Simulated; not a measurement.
# TiPtGa: results and run times by method

The system is a crystal of composition TiPtGa. A relaxation of cell and atoms at the r²SCAN level (6 atoms, 12×12×8 k mesh) took 4.1 min, on 1 thread of an Arm Neoverse V2.

Starting cell: 6 atoms, space group P6_3/mmc, edges of 4.432, 4.432 and 5.461 Å, angles of 90°, 90° and 120°, 15.49 Å³ per atom. Relaxations of cell and atoms, run with an electronic-structure code. Settings: a 12×12×8 k mesh; no spin polarisation.

| Method | Basis | Relaxed volume (Å³/atom) | Gap (eV) | Wall time | Hardware |
| --- | --- | --- | --- | --- | --- |
| PBE | PAW, 420 eV | 15.54 | none | 2.4 min | 1 thread, Arm Neoverse V1 |
| r²SCAN | PAW, 500 eV | 15.20 | none | 4.1 min | 1 thread, Arm Neoverse V2 |

No ratio is drawn from the two times, since the runs differ in hardware and settings.

The r²SCAN run was launched with `dft run input.yaml --threads 1 --pin off --max-ram 2560MiB --backend cpu --events-out ev --progress --plain --runs-dir out`.

Each time is the wall time of a single run on a host shared with other jobs, which makes it rough. The program was a development build of December 2026, and later builds may differ in speed. The results hold for the settings shown, and need not be converged.
